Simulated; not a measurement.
What PBE and PBE0 cost for In8Sb8H22

In8Sb8H22 has 38 atoms, and is taken here as neutral and with spin multiplicity 3, which need not be its ground state. A run at the PBE0-D4/def2-SVP level (526 basis functions) took 17 s, on one NVIDIA H100 GPU and 2 threads of an AMD EPYC 7R13 (Zen 3). Every run below took under a minute.

Neighbour distances: In–Sb 2.85 to 2.95 Å, Sb–H 1.72 Å, In–H 1.73 to 1.75 Å. Single points, computed with an electronic-structure code. Settings: def2-SVP (526 functions); unrestricted; no search from other starts; density fitting; core potential. Each run used one NVIDIA H100 GPU and 2 threads of an AMD EPYC 7R13 (Zen 3).

Method   Energy (hartree)  Wall time  Notes
PBE-D4   −3456.41645       8.0 s      started from an earlier run
PBE0-D4  −3456.53024       17 s

No ratio is drawn from the two times, since the runs differ in settings.

The PBE0-D4 run was launched with:
    dft run in.yaml --threads 2 --pin off --events-out ev --progress --plain --max-ram 22528MiB --backend cuda --devices 0, --max-vram 18GiB

Times are wall-clock times, each measured once on a host shared with other jobs, which makes it rough. Other jobs may have used the GPU too. The times of the program are those of a development build of December 2026. Results belong to these settings; their convergence is not shown here.
